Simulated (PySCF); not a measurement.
# What KT2 and PBE0 cost for C5H14N2Si

C5H14N2Si (SMILES CC(C)N1CCN[SiH2]1) has 22 atoms, and is taken here as neutral and with spin multiplicity 1. An NMR calculation at the PBE0/pcSseg-1 level (213 basis functions) needed 94 s in PySCF, on 1 thread of an Intel Xeon at 2.5 GHz.

Neighbour distances include: Si–N 1.74 Å, C–N 1.45 Å, C–C 1.52 to 1.53 Å, Si–H 1.50 Å. NMR calculations, computed with PySCF 2.14.0 (with in-house routines). Settings: pcSseg-1 (213 functions); density fitting. Hardware for each run: 1 thread of an Intel Xeon at 2.5 GHz.
- KT2: 2.7 min; mean C shielding 142.5 ppm, mean H shielding 28.74 ppm, HOMO–LUMO gap 4.65 eV
- PBE0 (continuum solvent, cyclohexane): 94 s; mean C shielding 145.4 ppm, mean H shielding 28.94 ppm, HOMO–LUMO gap 6.93 eV

No cost ratio is given, since the runs differ in settings.

Times are wall-clock times, each measured once on a host shared with other jobs, which makes it rough. Results belong to these settings; their convergence is not shown here.
